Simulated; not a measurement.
Timings for GeSiH3Cl3: PBE, CCSD(T) and more

GeSiH3Cl3 has 8 atoms, and is taken here as neutral and with spin multiplicity 1. A run at the CCSD(T)/def2-TZVP level (214 basis functions) finished in 2.1 min, on 4 threads of an Intel Xeon at 2.5 GHz, building on an earlier run.

Neighbour distances: Ge–Cl 2.17 Å, Ge–Si 2.39 Å, Si–H 1.50 Å. Single points, computed with an electronic-structure code.

Method      Basis                         Energy (hartree)  Correlation energy (hartree)  HOMO–LUMO gap (eV)  Wall time  Hardware                          Notes
PBE-D4      def2-TZVP (214 functions)     −3748.06936       –                             4.79                4.1 s      4 threads, Intel Xeon at 2.5 GHz  no search from other starts; started from an earlier run
B97M-V      def2-TZVP (214 functions)     −3748.27190       –                             5.50                11 s       4 threads, Intel Xeon at 2.5 GHz  no search from other starts; started from an earlier run
r²SCAN-D4   def2-TZVP (214 functions)     −3748.96870       –                             5.35                6.0 s      4 threads, Arm Neoverse V1        no search from other starts; started from an earlier run
PBE0-D4     def2-TZVP (214 functions)     −3748.26255       –                             6.92                8.0 s      4 threads, Intel Xeon at 2.5 GHz  no search from other starts; started from an earlier run
r²SCAN0-D4  def2-TZVP (214 functions)     −3748.93624       –                             7.26                12 s       4 threads, Intel Xeon at 2.5 GHz  no search from other starts; started from an earlier run
ωB97X-V     def2-TZVP (214 functions)     −3748.65053       –                             11.27               16 s       4 threads, Intel Xeon at 2.5 GHz  no search from other starts; started from an earlier run
MP2         ANO-RCC-VTZP (221 functions)  −3772.52700       −1.18602                      –                   17 s       4 threads, Intel Xeon at 2.5 GHz  29 frozen orbitals
RPA@PBE     def2-TZVP (214 functions)     −3746.17341       −1.51665                      –                   6.5 s      4 threads, Intel Xeon at 2.5 GHz  29 frozen orbitals; no search from other starts; started from an earlier run
CCSD(T)     def2-TZVP (214 functions)     −3745.76335       −1.02280                      –                   2.1 min    4 threads, Intel Xeon at 2.5 GHz  29 frozen orbitals; no search from other starts; started from an earlier run

No ratio to PBE-D4/def2-TZVP is drawn for the higher levels, because of different hardware or settings or a start from an earlier run.

The CCSD(T)/def2-TZVP run was launched with:
    dft run in.yaml --threads 4 --pin off --events-out ev --progress --plain --max-ram 4787MiB

Each time is the wall time of a single run on a host shared with other jobs, which makes it rough. The times of the program are those of a development build of December 2026. Unless noted, its times include a search for a lower state from other starts. The results hold for the settings shown, and need not be converged.
